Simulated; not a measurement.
# BeS2: results and run times by method

BeS2 has 3 atoms, and is taken here as neutral and with spin multiplicity 1. A run at the PBE0-D4/def2-TZVPD level (114 basis functions) finished in 3.1 s, on 4 threads of an Arm Neoverse V2. Every run below took under ten seconds.

Neighbour distances: Be–S 1.87 Å. Single points, run with an electronic-structure code. Settings: def2-TZVPD (114 functions). Hardware for each run: 4 threads of an Arm Neoverse V2.

| Method | Energy (hartree) | HOMO–LUMO gap (eV) | Wall time | Notes |
| --- | --- | --- | --- | --- |
| PBE-D4 | −810.75446 | – | 1.6 s | no search from other starts; started from an earlier run |
| r²SCAN-D4 | −811.04927 | – | 4.6 s | no search from other starts; started from an earlier run |
| PBE0-D4 | −810.80108 | 1.17 | 3.1 s |  |

No ratio to PBE-D4 is drawn for r²SCAN-D4 or PBE0-D4, because of different settings or a start from an earlier run.

The PBE0-D4 run was launched with `dft run in.yaml --threads 4 --pin off --events-out ev --progress --plain --max-ram 3916MiB`.

Each time is the wall time of a single run on a host shared with other jobs, which makes it rough. The program was a development build of December 2026, and later builds may differ in speed. Unless noted, its times include a search for a lower state from other starts. The results hold for the settings shown, and need not be converged.
